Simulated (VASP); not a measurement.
# CdTlS2I: results and run times by method

The system is a crystal of composition CdTlS2I. A run at the HSE06 level (10 atoms, 3×3×1 k mesh) took 12 min in VASP, with 1 MPI rank on an AMD EPYC (Zen 5).

Cell: 10 atoms, space group C2/m, edges of 4.070, 6.936 and 9.896 Å, angles of 89.2°, 90° and 107.1°, 26.70 Å³ per atom. Single points with forces, stress and fields on a grid, computed with VASP 6.6.1. Settings: no spin polarisation. Each one ran with 1 MPI rank on an AMD EPYC (Zen 5).
- PBE (plane waves to 500 eV with PAW (Cd, I, S, Tl_d); 7×7×3 mesh): 7.8 min; no gap, pressure 1.1 GPa, largest force 0.678 eV/Å
- HSE06 (plane waves to 400 eV with PAW (Cd, I, S, Tl_d); 3×3×1 mesh; PRECFOCK = Fast): 12 min; gap 0.29 eV, pressure −0.9 GPa, largest force 1.039 eV/Å

No cost ratio is given, since the runs differ in settings. The forces show that the atoms are well away from equilibrium. The time of HSE06 includes a first step with PBE, which took 40 s.

Each step of the HSE06 run was launched with `mpirun -np 1 vasp_std > vasp.out`.

Times are wall-clock times, each measured once on a host shared with other jobs, which makes it rough. Gaps are read on the k mesh, which can miss the band edges. Results belong to these settings; their convergence is not shown here.
